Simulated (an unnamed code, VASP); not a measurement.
# The cost of calculations on NbHg2N3

The system is a crystal of composition NbHg2N3. A relaxation of cell and atoms at the r²SCAN+rVV10 level (6 atoms, 12×12×4 k mesh) needed 56 s in the unnamed code, on 2 threads of an AMD EPYC 7R13 (Zen 3).

Starting cell: 6 atoms, space group P-3m1, edges of 3.205, 3.205 and 9.074 Å, angles of 90°, 90° and 120°, 13.45 Å³ per atom. Relaxation of cell and atoms, run with the unnamed code. Settings: plane waves to 500 eV with PAW; a 12×12×4 k mesh; no spin polarisation. r²SCAN+rVV10 took 56 s on 2 threads of an AMD EPYC 7R13 (Zen 3). Result: relaxed volume 13.62 Å³/atom, no gap.

Another cell: 12 atoms, space group P1, edges of 3.244, 6.608 and 9.833 Å, angles of 94°, 70.7° and 121.4°, 14.04 Å³ per atom. Single point with forces, stress and fields on a grid, computed with VASP 6.6.1. Settings: plane waves to 600 eV with PAW (Hg, N, Nb_sv); a 6×6×2 k mesh; no spin polarisation; PBEsol. Result: no gap, pressure 1.0 GPa, largest force 0.139 eV/Å.

The r²SCAN+rVV10 run was launched with `dft run input.yaml --threads 2 --pin off --max-ram 20275MiB --backend cpu --events-out ev --progress --plain --runs-dir out`.

Each time is the wall time of a single run on a host shared with other jobs, which makes it rough. The times of the unnamed code are those of a development build of December 2026. Results belong to these settings; their convergence is not shown here.
